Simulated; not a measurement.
# What PBE and r²SCAN cost for LaTlS2

The system is a crystal of composition LaTlS2. A run at the r²SCAN level (4 atoms, 6×6×4 k mesh) finished in 6.3 s, on 1 thread of an Intel Xeon at 2.3 GHz. Every run below took under ten seconds.

Starting cell: 4 atoms, space group P-3m1, edges of 4.009, 4.009 and 6.966 Å, angles of 90°, 90° and 120°, 24.24 Å³ per atom. Relaxation of cell and atoms, run with an electronic-structure code. Settings: plane waves to 420 eV with PAW; a 4×4×2 k mesh; no spin polarisation. PBE took 5.9 s on 1 thread of an Intel Xeon at 2.3 GHz. Result: relaxed volume 29.76 Å³/atom, gap 1.28 eV.

Another cell: 4 atoms, space group P-3m1, edges of 4.272, 4.272 and 7.613 Å, angles of 90°, 90° and 120°, 30.08 Å³ per atom. Single point with forces and stress, run with an electronic-structure code. Settings: plane waves to 500 eV with PAW; a 6×6×4 k mesh; no spin polarisation. r²SCAN took 6.3 s on 1 thread of an Intel Xeon at 2.3 GHz. Result: gap 1.59 eV, pressure −0.4 GPa, largest force 0.052 eV/Å.

The r²SCAN run was launched with `dft run input.yaml --threads 1 --pin off --max-ram 2560MiB --backend cpu --events-out ev --progress --plain --runs-dir out`.

Each time is the wall time of a single run on a shared host, where other jobs can slow it. The times of the program are those of a development build of December 2026. Gaps are read on the k mesh, which can miss the band edges. Results belong to these settings; their convergence is not shown here.
